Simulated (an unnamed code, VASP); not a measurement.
# Timings for BiS2: r²SCAN

The system is a crystal of composition BiS2. A relaxation of cell and atoms at the r²SCAN+rVV10 level (6 atoms, 4×4×6 k mesh) took 72 min in VASP, with 1 MPI rank on an Intel Xeon.

Starting cell: 6 atoms, space group Pnnm, edges of 6.270, 5.991 and 3.870 Å, angles of 90°, 24.23 Å³ per atom. Relaxation of cell and atoms, run with VASP 6.6.1. Settings: plane waves to 550 eV with PAW (Bi_d, S); a 4×4×6 k mesh; no spin polarisation. r²SCAN+rVV10 took 72 min with 1 MPI rank on an Intel Xeon. Result: relaxed volume 24.64 Å³/atom, no gap.

The time of r²SCAN+rVV10 includes a first relaxation with PBE, which took 17 min.

Starting cell: 6 atoms, space group P1, edges of 6.282, 6.000 and 3.913 Å, angles of 90.6°, 91.1° and 89.6°, 24.58 Å³ per atom. Relaxation of cell and atoms, run with the unnamed code. Settings: plane waves to 420 eV with PAW; a 4×4×4 k mesh; no spin polarisation; PBEsol. Result: relaxed volume 23.36 Å³/atom, no gap.

Each step of the r²SCAN+rVV10 run was launched with `mpirun -np 1 vasp_std > vasp.out`.

Times are wall-clock times, each measured once on a host shared with other jobs, which makes it rough. The results hold for the settings shown, and need not be converged.
